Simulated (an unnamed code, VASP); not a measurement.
# Timings for ThSO: PBE, HSE06 and more

The system is a crystal of composition ThSO. A run at the HSE06 level (6 atoms, 4×4×4 k mesh) took 41 s in the unnamed code, on 4 threads of an Arm Neoverse V2.

Cell: 6 atoms, space group P4/nmm, edges of 3.978, 3.978 and 6.784 Å, angles of 90°, 17.90 Å³ per atom. Single points with forces, stress, populations and fields on a grid, run with the unnamed code. Settings: no spin polarisation. Each run used 4 threads of an Arm Neoverse V2.

| Method | Basis | k mesh | Gap (eV) | Pressure (GPa) | Largest force (eV/Å) | Wall time | Notes |
| --- | --- | --- | --- | --- | --- | --- | --- |
| PBE | PAW, 420 eV | 6×6×4 | 1.12 | 0.0 | 0.006 | 16 s | also bands on a path, DOS and Bader charges |
| r²SCAN | PAW, 500 eV | 6×6×4 | 1.54 | −0.5 | 0.082 | 5.8 s |  |
| HSE06 | PAW, 420 eV | 4×4×4 | 2.04 | −2.6 | 0.229 | 41 s |  |

No ratio to PBE is drawn for r²SCAN or HSE06, since the runs differ in settings.

Starting cell: 6 atoms, space group P4/nmm, edges of 3.979, 3.979 and 6.783 Å, angles of 90°, 17.90 Å³ per atom. Relaxation of cell and atoms, computed with VASP 6.6.1. Settings: plane waves to 800 eV with PAW (O, S, Th); a 7×7×4 k mesh; no spin polarisation; r²SCAN. Result: relaxed volume 17.85 Å³/atom, gap 1.54 eV.

r²SCAN includes a first relaxation with PBE.

The HSE06 run was launched with `dft run input.yaml --threads 4 --pin off --max-ram 8192MiB --backend cpu --events-out ev --progress --plain --runs-dir out`.

Each time is the wall time of a single run on a shared host, where other jobs can slow it. The unnamed code was a development build of December 2026, and later builds may differ in speed. Gaps are read on the k mesh, which can miss the band edges. The results hold for the settings shown, and need not be converged.
